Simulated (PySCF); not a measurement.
# How long does PBE0 take for C7H12O2?

C7H12O2 (SMILES C=CCOC(=O)CCC) has 21 atoms, and is taken here as neutral and with spin multiplicity 1. An NMR calculation at the PBE0/cc-pVDZ level (186 basis functions) finished in 33 s in PySCF, on 1 thread of an Arm Neoverse V1. Every run below took under a minute.

Neighbour distances: C–O 1.20 to 1.42 Å, C–C 1.32 to 1.53 Å, C–H 1.08 to 1.10 Å. NMR calculations, run with PySCF 2.14.0 (with in-house routines). Settings: density fitting. Hardware for each run: 1 thread of an Arm Neoverse V1.

| Method | Basis | Mean C shielding (ppm) | Mean H shielding (ppm) | HOMO–LUMO gap (eV) | Wall time |
| --- | --- | --- | --- | --- | --- |
| PBE | pcSseg-1 (213 functions) | 99.2 | 28.42 | 5.50 | 57 s |
| PBE0 | cc-pVDZ (186 functions) | 119.4 | 28.64 | 8.05 | 33 s |

No ratio is drawn from the two times, since the runs differ in settings.

Times are wall-clock times, each measured once on a shared host, where other jobs can slow it. Results belong to these settings; their convergence is not shown here.
